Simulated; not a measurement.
# How long does r²SCAN take for InAlSiH4?

InAlSiH4 has 7 atoms, and is taken here as neutral and with spin multiplicity 1. A run at the r²SCAN-D4/def2-SVP level (82 basis functions) finished in 1.3 s, on 1 thread of an Intel Xeon 6975P-C (Granite Rapids).

Neighbour distances include: In–Si 2.81 Å, In–Al 2.95 Å, Al–Si 2.43 Å, Si–H 1.51 Å. No bond of normal length joins InAlSiH3 and H, which come within 2.01 Å. Single points, computed with an electronic-structure code. Hardware for each run: 1 thread of an Intel Xeon 6975P-C (Granite Rapids).
- r²SCAN-D4 (def2-SVP, 82 functions; no search from other starts; core potential): 1.3 s; energy −724.22240 hartree, HOMO–LUMO gap 1.55 eV
- HF (STO-3G, 49 functions): 0.73 s; energy −6209.58455 hartree

No cost ratio is given, since the runs differ in settings.

The r²SCAN-D4/def2-SVP run was launched with `dft run input.yaml --threads 1 --pin off --max-ram 2610MiB --events-out events.jsonl --progress --plain --runs-dir runs`.

Times are wall-clock times, each measured once on a host shared with other jobs, which makes it rough. The program was a development build of December 2026, and later builds may differ in speed. Unless noted, its times include a search for a lower state from other starts. The results hold for the settings shown, and need not be converged.
